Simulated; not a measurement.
# Timings for P2H2: PBE, CCSDT(Q) and more

P2H2 has 4 atoms, and is taken here with a charge of +1 and with spin multiplicity 4, which need not be its ground state. A run at the CCSDT(Q)/cc-pVTZ level (96 basis functions) finished in 19 s, on one NVIDIA H100 GPU and 2 threads of an AMD EPYC 7R13 (Zen 3). Every run below took under a minute.

Neighbour distances: P–P 2.16 Å, P–H 1.43 Å. Single points, run with an electronic-structure code. Settings: unrestricted.

| Method | Basis | Energy (hartree) | Correlation energy (hartree) | Wall time | Hardware | Notes |
| --- | --- | --- | --- | --- | --- | --- |
| PBE | cc-pVTZ (96 functions) | −683.18313 | – | 3.8 s | 1 × NVIDIA H100 + 2 threads, AMD EPYC 7R13 (Zen 3) |  |
| r²SCAN | cc-pVTZ (96 functions) | −683.45033 | – | 3.7 s | 1 × NVIDIA H100 + 2 threads, AMD EPYC 7R13 (Zen 3) |  |
| HF | cc-pVTZ (96 functions) | −682.30331 | – | 1.9 s | 1 thread, AMD EPYC 7R13 (Zen 3) |  |
| B3LYP | cc-pVTZ (96 functions) | −683.53858 | – | 1.7 s | 1 × NVIDIA H100 + 2 threads, AMD EPYC 7R13 (Zen 3) |  |
| PBE0 | cc-pVTZ (96 functions) | −683.24203 | – | 3.1 s | 1 × NVIDIA H100 + 2 threads, AMD EPYC 7R13 (Zen 3) |  |
| ωB97M-V | cc-pVTZ (96 functions) | −683.44654 | – | 3.3 s | 1 × NVIDIA H100 + 2 threads, AMD EPYC 7R13 (Zen 3) |  |
| B2PLYP | cc-pVTZ (96 functions) | −683.25143 | – | 4.2 s | 1 × NVIDIA H100 + 2 threads, AMD EPYC 7R13 (Zen 3) | 10 frozen orbitals |
| MP2 | cc-pVDZ (46 functions) | −682.44904 | −0.17471 | 0.33 s | 1 thread, Arm Neoverse V1 | 10 frozen orbitals; no search from other starts |
| RPA@PBE | cc-pVTZ (96 functions) | −682.73625 | −0.46115 | 5.5 s | 1 × NVIDIA H100 + 2 threads, AMD EPYC 7R13 (Zen 3) | 10 frozen orbitals |
| CCSD(T) | cc-pVTZ (96 functions) | −682.57986 | −0.27654 | 7.5 s | 1 × NVIDIA H100 + 2 threads, AMD EPYC 7R13 (Zen 3) | 10 frozen orbitals |
| CCSD(T) | def2-QZVPP (200 functions) | −682.60679 | −0.29311 | 25 s | 4 threads, Arm Neoverse V2 | 10 frozen orbitals |
| CCSDT | STO-3G (20 functions) | −674.80095 | −0.07208 | 0.87 s | 1 thread, Arm Neoverse V1 | 10 frozen orbitals |
| CCSDT(Q) | cc-pVTZ (96 functions) | −682.58249 | −0.27916 | 19 s | 1 × NVIDIA H100 + 2 threads, AMD EPYC 7R13 (Zen 3) | 10 frozen orbitals |

No ratio to PBE/cc-pVTZ is drawn for the higher levels, because of different hardware or settings or searches for a lower state. CCSDT(Q)/cc-pVTZ lies 2.63 millihartree below CCSD(T)/cc-pVTZ.

The CCSDT(Q)/cc-pVTZ run was launched with `dft run in.yaml --threads 2 --pin off --events-out ev --progress --plain --max-ram 24576MiB --backend cuda --devices 0, --max-vram 18GiB`.

Times are wall-clock times, each measured once on a shared host, where other jobs can slow it. Other jobs may have used the GPU too. The times of the program are those of a development build of December 2026. Unless noted, its times include a search for a lower state from other starts. Results belong to these settings; their convergence is not shown here.
